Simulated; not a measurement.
# C5H8Ge at 3 levels of theory: results, times and hardware

C5H8Ge (SMILES C#C[CH]([GeH3])C=C) has 14 atoms, and is taken here as neutral and with spin multiplicity 1. A run at the CCSD(T)/def2-SVP level (142 basis functions) needed 39 s, on 2 threads of an Intel Xeon Platinum 8259CL (Cascade Lake).

Neighbour distances: Ge–C 2.01 Å, C–C 1.21 to 1.51 Å, Ge–H 1.54 Å, C–H 1.07 to 1.10 Å. Single points, run with an electronic-structure code. Each run used 2 threads of an Intel Xeon Platinum 8259CL (Cascade Lake).

| Method | Basis | Energy (hartree) | Correlation energy (hartree) | Wall time | Notes |
| --- | --- | --- | --- | --- | --- |
| MP2 | def2-TZVPP (315 functions) | −2270.39658 | −1.06094 | 17 s | 14 frozen orbitals |
| CCSD(T) | def2-SVP (142 functions) | −2269.83724 | −0.97957 | 39 s | 14 frozen orbitals |

No ratio is drawn from the two times, since the runs differ in settings.

Another geometry was used too. Neighbour distances: Ge–C 2.01 Å, C–C 1.20 to 1.50 Å, Ge–H 1.49 to 1.50 Å, C–H 1.05 to 1.10 Å. Single point, run with an electronic-structure code. Settings: def2-SVP (142 functions); no search from other starts. r²SCAN-D4 took 3.0 s on 2 threads of an Intel Xeon Platinum 8259CL (Cascade Lake). Result: energy −2271.70437 hartree, HOMO–LUMO gap 5.55 eV.

The CCSD(T)/def2-SVP run was launched with `dft run input.yaml --threads 2 --pin off --max-ram 5220MiB --events-out events.jsonl --progress --plain --runs-dir runs`.

Times are wall-clock times, each measured once on a host shared with other jobs, which makes it rough. The times of the program are those of a development build of December 2026. Unless noted, its times include a search for a lower state from other starts. The results hold for the settings shown, and need not be converged.
